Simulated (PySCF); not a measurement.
What PBE and PBE0 cost for C6H14Ge

C6H14Ge (SMILES C[CH2][GeH]1[CH2]CC[CH2]1) has 21 atoms, and is taken here as neutral and with spin multiplicity 1. An NMR calculation at the PBE0/pcSseg-1 level (213 basis functions) needed 73 s in PySCF, on 1 thread of an Arm Neoverse N1. Every run below took under five minutes.

Neighbour distances: Ge–C 1.96 to 1.98 Å, C–C 1.52 to 1.53 Å, Ge–H 1.55 Å, C–H 1.10 to 1.11 Å. NMR calculations, computed with PySCF 2.14.0 (with in-house routines). Settings: pcSseg-1 (213 functions); density fitting. Each one ran with 1 thread of an Arm Neoverse N1.

Method  Mean C shielding (ppm)  Mean H shielding (ppm)  HOMO–LUMO gap (eV)  Wall time  Notes
PBE     160.2                   29.84                   6.92                92 s
PBE0    167.1                   29.98                   8.99                73 s       continuum solvent, methanol

No ratio is drawn from the two times, since the runs differ in settings.

Times are wall-clock times, each measured once on a host shared with other jobs, which makes it rough. Results belong to these settings; their convergence is not shown here.
